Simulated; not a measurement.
# The cost of calculations on C2H4BFO2

C2H4BFO2 (SMILES C=CF.O=BO) has 10 atoms, and is taken here as neutral and with spin multiplicity 1. A run at the MP2/def2-SVPD level (161 basis functions) needed 7.5 s, on 1 thread of an Intel Xeon at 2.7 GHz. Every run below took under a minute.

Neighbour distances include: C–F 1.34 Å, B–O 1.20 to 1.31 Å, C–C 1.31 Å, O–H 0.95 Å. No bond of normal length joins C2H3F and BHO2, which come within 2.44 Å. Single points, computed with an electronic-structure code. Settings: def2-SVPD (161 functions). Hardware for each run: 1 thread of an Intel Xeon at 2.7 GHz.

| Method | Energy (hartree) | Correlation energy (hartree) | Wall time | Notes |
| --- | --- | --- | --- | --- |
| PBE | −353.17513 | – | 5.4 s |  |
| PBEsol-D4 | −351.92523 | – | 4.2 s |  |
| B97M-V | −353.47721 | – | 13 s |  |
| HF | −351.71630 | – | 3.0 s |  |
| HSE06 | −353.16279 | – | 6.0 s |  |
| LC-ωPBE | −353.34850 | – | 7.8 s |  |
| MP2 | −352.65062 | −0.93430 | 7.5 s | 6 frozen orbitals |

At the same numerical settings on the same kind of machine, HSE06 took about 1.4 times as long as PBEsol-D4, and MP2 about 1.8 times. No ratio to PBEsol-D4 is drawn for B97M-V, because of possibly different loads on the hosts.

The MP2 run was launched with `dft run run.yaml --threads 1 --pin off --max-ram 2610MiB --events-out events.jsonl --progress --plain --runs-dir runs`.

Times are wall-clock times, each measured once on a host shared with other jobs, which makes it rough. The times of the program are those of a development build of December 2026. Unless noted, its times include a search for a lower state from other starts. The results hold for the settings shown, and need not be converged.
